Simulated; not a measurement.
# What PBE and HSE06 cost for C6H12N2O

C6H12N2O has 21 atoms, and is taken here with a charge of +1 and with spin multiplicity 2. A run at the HSE06-D4/def2-TZVP level (351 basis functions) took 20 s, on 4 threads of an Intel Xeon Platinum 8259CL (Cascade Lake), building on an earlier run.

Neighbour distances include: C–O 1.39 Å, C–N 1.40 to 1.45 Å, C–C 1.34 to 1.52 Å, O–H 0.97 Å. Single points, computed with an electronic-structure code. Settings: def2-TZVP (351 functions); unrestricted; no search from other starts. Hardware for each run: 4 threads of an Intel Xeon Platinum 8259CL (Cascade Lake).

| Method | Energy (hartree) | Wall time | Notes |
| --- | --- | --- | --- |
| PBE-D4 | −419.96729 | 9.5 s | started from an earlier run |
| HSE06-D4 | −419.97325 | 20 s | started from an earlier run |
| PBE0-D4 | −419.99687 | 21 s |  |

No ratio to PBE-D4 is drawn for HSE06-D4 or PBE0-D4, because of different settings or a start from an earlier run.

The HSE06-D4 run was launched with `dft run in.yaml --threads 4 --pin off --events-out ev --progress --plain --max-ram 8704MiB`.

Times are wall-clock times, each measured once on a host shared with other jobs, which makes it rough. The program was a development build of December 2026, and later builds may differ in speed. Results belong to these settings; their convergence is not shown here.
